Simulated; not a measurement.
# Timings for CsTe: PBE and r²SCAN

The system is a crystal of composition CsTe. A relaxation of cell and atoms at the r²SCAN level (8 atoms, 6×4×6 k mesh) took 5.9 min, on 1 thread of an Intel Xeon Platinum 8488C (Sapphire Rapids). Every run below took under ten minutes.

Starting cell: 8 atoms, space group Pbam, edges of 6.199, 11.682 and 5.084 Å, angles of 90°, 46.02 Å³ per atom. Relaxations of cell and atoms, computed with an electronic-structure code. Settings: a 6×4×6 k mesh; no spin polarisation. Each run used 1 thread of an Intel Xeon Platinum 8488C (Sapphire Rapids).

| Method | Basis | Relaxed volume (Å³/atom) | Gap (eV) | Wall time |
| --- | --- | --- | --- | --- |
| PBE | PAW, 420 eV | 47.40 | 1.03 | 3.1 min |
| r²SCAN | PAW, 500 eV | 45.93 | 1.35 | 5.9 min |

No ratio is drawn from the two times, since the runs differ in settings.

The r²SCAN run was launched with `dft run input.yaml --threads 1 --pin off --max-ram 2560MiB --backend cpu --events-out ev --progress --plain --runs-dir out`.

Times are wall-clock times, each measured once on a shared host, where other jobs can slow it. The program was a development build of December 2026, and later builds may differ in speed. Gaps are read on the k mesh, which can miss the band edges. The results hold for the settings shown, and need not be converged.
